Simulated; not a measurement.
# Timings for Cu4O: PBE, PBE0 and more

Cu4O has 5 atoms, and is taken here as neutral and with spin multiplicity 3, which need not be its ground state. A run at the PBE0-D4/def2-TZVP level (211 basis functions) finished in 50 s, on 4 threads of an Intel Xeon Platinum 8259CL (Cascade Lake). Every run below took under a minute.

Neighbour distances: Cu–Cu 2.49 to 2.66 Å, Cu–O 1.88 Å. Single points, computed with an electronic-structure code. Settings: def2-TZVP (211 functions); unrestricted; no search from other starts. Hardware for each run: 4 threads of an Intel Xeon Platinum 8259CL (Cascade Lake).

| Method | Energy (hartree) | Wall time | Notes |
| --- | --- | --- | --- |
| PBE-D4 | −6636.35172 | 23 s | started from an earlier run |
| r²SCAN-D4 | −6637.29539 | 35 s | started from an earlier run |
| PBE0-D4 | −6636.29933 | 50 s |  |

No ratio to PBE-D4 is drawn for r²SCAN-D4 or PBE0-D4, because of different settings or a start from an earlier run.

The PBE0-D4 run was launched with `dft run in.yaml --threads 4 --pin off --events-out ev --progress --plain --max-ram 4787MiB`.

Times are wall-clock times, each measured once on a shared host, where other jobs can slow it. The program was a development build of December 2026, and later builds may differ in speed. The results hold for the settings shown, and need not be converged.
